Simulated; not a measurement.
How long does CCSD(T) take for B2H3O2F?

B2H3O2F (SMILES OBB(O)F) has 8 atoms, and is taken here as neutral and with spin multiplicity 1. A run at the CCSD(T)/def2-TZVPP level (197 basis functions) finished in 51 s, on 2 threads of an Intel Xeon Platinum 8581C (Emerald Rapids).

Neighbour distances include: B–F 1.33 Å, B–O 1.35 to 1.36 Å, B–B 1.72 Å, O–H 0.96 Å. Single points, computed with an electronic-structure code. Hardware for each run: 2 threads of an Intel Xeon Platinum 8581C (Emerald Rapids).

Method      Basis                       Energy (hartree)  Correlation energy (hartree)  HOMO–LUMO gap (eV)  Dipole (D)  Wall time  Notes
BLYP-D4     def2-TZVPP (197 functions)  −302.02973        –                             4.24                –           1.3 s
revPBE-D4   def2-TZVPP (197 functions)  −301.98361        –                             4.20                –           1.4 s
B97M-V      def2-TZVPP (197 functions)  −302.01175        –                             4.73                –           4.8 s
r²SCAN-D4   def2-TZVPP (197 functions)  −301.92480        –                             4.69                3.66        2.6 s      also forces
HSE06-D4    def2-TZVPP (197 functions)  −301.73442        –                             5.80                –           2.1 s
PBE0-D4     def2-TZVPP (197 functions)  −301.74879        –                             6.59                –           1.8 s
r²SCANh-D4  def2-TZVPP (197 functions)  −301.90930        –                             5.59                –           2.9 s
B2PLYP      def2-TZVPP (197 functions)  −301.87868        –                             –                   –           3.3 s      5 frozen orbitals
MP2         def2-QZVPP (375 functions)  −301.57526        −0.99288                      –                   –           13 s       5 frozen orbitals
RPA@PBE     def2-TZVPP (197 functions)  −301.93975        −1.42678                      –                   –           3.7 s      5 frozen orbitals
CCSD(T)     def2-TZVPP (197 functions)  −301.53603        −0.96767                      –                   –           51 s       5 frozen orbitals

With matching settings and hardware, B2PLYP/def2-TZVPP took about 2.5 times as long as BLYP-D4/def2-TZVPP, RPA@PBE/def2-TZVPP about 2.8 times and CCSD(T)/def2-TZVPP about 39 times. No ratio to BLYP-D4/def2-TZVPP is drawn for r²SCAN-D4/def2-TZVPP or MP2/def2-QZVPP, since the runs differ in settings.

The CCSD(T)/def2-TZVPP run was launched with:
    dft run in.yaml --threads 2 --pin off --events-out ev --progress --plain --max-ram 4352MiB

Each time is the wall time of a single run on a shared host, where other jobs can slow it. The times of the program are those of a development build of December 2026. Unless noted, its times include a search for a lower state from other starts. The results hold for the settings shown, and need not be converged.
